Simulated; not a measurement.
Timings for Cs4NF: PBE and r²SCAN

The system is a crystal of composition Cs4NF. A run at the r²SCAN level (6 atoms, 4×8×4 k mesh) finished in 86 s, on 1 thread of an AMD EPYC 9R45 (Zen 5). Every run below took under five minutes.

Cell: 6 atoms, space group P2/m, edges of 7.711, 4.497 and 8.498 Å, angles of 90°, 91.5° and 90°, 49.10 Å³ per atom. Single points with forces, stress and populations, computed with an electronic-structure code. Settings: a 4×8×4 k mesh; spin-polarised. Each one ran with 1 thread of an AMD EPYC 9R45 (Zen 5).

Method  Basis        Gap (eV)  Pressure (GPa)  Largest force (eV/Å)  Net moment (μB)  Wall time  Notes
PBE     PAW, 420 eV  none      0.0             0.004                 0.55             78 s       started from an earlier run; also bands on a path, DOS, Bader charges and fields on a grid
r²SCAN  PAW, 500 eV  none      −0.1            0.168                 1.07             86 s

No cost ratio is given, since the runs differ in settings.

The r²SCAN run was launched with:
    dft run input.yaml --threads 1 --pin off --max-ram 2560MiB --backend cpu --events-out ev --progress --plain --runs-dir out

Each time is the wall time of a single run on a shared host, where other jobs can slow it. The program was a development build of December 2026, and later builds may differ in speed. With spin, its times can include a search for a lower state. Some runs may not have reached the lowest state. Results belong to these settings; their convergence is not shown here.
